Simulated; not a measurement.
# What PBE and HSE06 cost for CdInSBr

The system is a crystal of composition CdInSBr. A run at the HSE06 level (4 atoms, 6×4×4 k mesh) finished in 25 min, on 1 thread of an Intel Xeon Platinum 8488C (Sapphire Rapids).

Cell: 4 atoms, space group Cm, edges of 3.984, 6.271 and 6.398 Å, angles of 63.1°, 71.9° and 71.5°, 33.13 Å³ per atom. Single points, run with an electronic-structure code. Settings: no spin polarisation. Hardware for each run: 1 thread of an Intel Xeon Platinum 8488C (Sapphire Rapids).
- PBE (plane waves to 420 eV with PAW; 8×6×6 mesh; started from an earlier run; also analysis of states): 33 s; gap 1.72 eV
- r²SCAN (plane waves to 500 eV with PAW; 8×6×6 mesh; also forces and stress): 64 s; gap 2.11 eV, pressure −1.3 GPa, largest force 0.154 eV/Å
- HSE06 (plane waves to 420 eV with PAW; 6×4×4 mesh; also forces, stress, bands on a path, DOS, populations and fields on a grid): 25 min; gap 2.53 eV, pressure −1.0 GPa, largest force 0.240 eV/Å

No ratio to PBE is drawn for r²SCAN or HSE06, since the runs differ in settings.

The HSE06 run was launched with `dft run input.yaml --threads 1 --pin off --max-ram 2560MiB --backend cpu --events-out ev --progress --plain --runs-dir out`.

Each time is the wall time of a single run on a host shared with other jobs, which makes it rough. The times of the program are those of a development build of December 2026. Gaps are read on the k mesh, which can miss the band edges. The results hold for the settings shown, and need not be converged.
